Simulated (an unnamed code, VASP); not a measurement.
# How long does HSE06 take for Zn32S33?

The system is a supercell of composition Zn32S33 with a charge of −2 per cell. A run at the HSE06 level (65 atoms, 1×1×1 shifted k mesh) needed 33 s in the unnamed code, on one NVIDIA GB300 GPU and 8 threads of an Arm Neoverse V2.

Cell: 65 atoms, edges of 10.713 Å, angles of 90°, 18.91 Å³ per atom. Single point with forces, populations and analysis of states, run with the unnamed code. Settings: plane waves to 420 eV with PAW; a 1×1×1 shifted k mesh; no spin polarisation; symmetry off. HSE06 took 33 s on one NVIDIA GB300 GPU and 8 threads of an Arm Neoverse V2. Result: gap 2.51 eV, largest force 0.151 eV/Å.

The cell is the same as above. Single point with forces and stress, computed with VASP 6.6.1. Settings: plane waves to 400 eV with PAW (S, Zn); a 1×1×1 shifted k mesh; no spin polarisation; symmetry off; PBEsol. Result: largest force 0.039 eV/Å.

The HSE06 run was launched with `dft run in.yaml --threads 8 --pin off --max-ram 118750MiB --runs-dir r --events-out ev --progress --plain --backend cuda --devices 0,`.

Each time is the wall time of a single run on a host shared with other jobs, which makes it rough. Other jobs may have used the GPU too. The times of the unnamed code are those of a development build of December 2026. Gaps lie between the cell's highest filled and lowest empty level on the k mesh. Results belong to these settings; their convergence is not shown here.
